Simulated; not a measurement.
# How long does CCSD(T) take for C3H4F?

C3H4F has 8 atoms, and is taken here with a charge of +1 and with spin multiplicity 1. A run at the CCSD(T)/def2-TZVPP level (180 basis functions) took 41 s, on 2 threads of an Arm Neoverse V2. Every run below took under a minute.

Neighbour distances: C–C 1.22 to 1.34 Å, F–H 0.93 Å, C–H 1.08 to 1.09 Å. No bond of normal length joins C3H3 and HF, which come within 1.94 Å. Single points, run with an electronic-structure code. Settings: def2-TZVPP (180 functions). Hardware for each run: 2 threads of an Arm Neoverse V2.

| Method | Energy (hartree) | Correlation energy (hartree) | HOMO–LUMO gap (eV) | Wall time | Notes |
| --- | --- | --- | --- | --- | --- |
| PBE-D4 | −215.98198 | – | – | 1.2 s |  |
| r²SCAN-D4 | −216.11395 | – | – | 2.7 s |  |
| B3LYP-D4 | −216.24608 | – | – | 1.8 s |  |
| PBE0-D4 | −215.98696 | – | 4.35 | 1.7 s |  |
| ωB97M-V | −216.14957 | – | – | 5.5 s |  |
| CCSD(T) | −215.82413 | −0.75304 | – | 41 s | 4 frozen orbitals |

On like hardware and at like settings, r²SCAN-D4 took about 2.2 times as long as PBE-D4, ωB97M-V about 4.6 times and CCSD(T) about 33 times.

The CCSD(T) run was launched with `dft run in.yaml --threads 2 --pin off --events-out ev --progress --plain --max-ram 4352MiB`.

Times are wall-clock times, each measured once on a host shared with other jobs, which makes it rough. The times of the program are those of a development build of December 2026. Unless noted, its times include a search for a lower state from other starts. Results belong to these settings; their convergence is not shown here.
